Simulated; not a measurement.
# What PBE and PBE0 cost for ZrBrF3

ZrBrF3 has 5 atoms, and is taken here with a charge of +1 and with spin multiplicity 2. A run at the PBE0-D4/def2-TZVP level (181 basis functions) finished in 24 s, on 4 threads of an Arm Neoverse V2, building on an earlier run. Every run below took under a minute.

Neighbour distances: Zr–Br 2.50 Å, Zr–F 1.89 Å. Single points, computed with an electronic-structure code. Settings: def2-TZVP (181 functions); unrestricted; no search from other starts; core potential; started from an earlier run. Each run used 4 threads of an Arm Neoverse V2.
- PBE-D4: 9.5 s; energy −2920.15080 hartree
- r²SCAN-D4: 41 s; energy −2920.68449 hartree
- PBE0-D4: 24 s; energy −2920.19370 hartree

No ratio to PBE-D4 is drawn for r²SCAN-D4 or PBE0-D4, because of a start from an earlier run.

The PBE0-D4 run was launched with `dft run in.yaml --threads 4 --pin off --events-out ev --progress --plain --max-ram 3916MiB`.

Each time is the wall time of a single run on a host shared with other jobs, which makes it rough. The times of the program are those of a development build of December 2026. The results hold for the settings shown, and need not be converged.
